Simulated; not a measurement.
# C5H7F3 at 2 levels of theory: results, times and hardware

C5H7F3 (SMILES C=C(C(C)F)C(F)F) has 15 atoms, and is taken here as neutral and with spin multiplicity 1. A run at the r²SCAN-D4/def2-SVP level (147 basis functions) took 2.2 s, on 4 threads of an Arm Neoverse V1. Every run below took under ten seconds.

Neighbour distances: C–F 1.35 to 1.39 Å, C–C 1.32 to 1.52 Å, C–H 1.08 to 1.10 Å. Single points, run with an electronic-structure code. Each run used 4 threads of an Arm Neoverse V1.
- r²SCAN-D4 (def2-SVP, 147 functions; no search from other starts): 2.2 s; energy −493.62952 hartree
- HF (STO-3G, 47 functions): 0.20 s; energy −485.17676 hartree

No ratio is drawn from the two times, since the runs differ in settings.

The r²SCAN-D4/def2-SVP run was launched with `dft run input.yaml --threads 4 --pin off --max-ram 7830MiB --events-out events.jsonl --progress --plain --runs-dir runs`.

Each time is the wall time of a single run on a host shared with other jobs, which makes it rough. The program was a development build of December 2026, and later builds may differ in speed. Unless noted, its times include a search for a lower state from other starts. The results hold for the settings shown, and need not be converged.
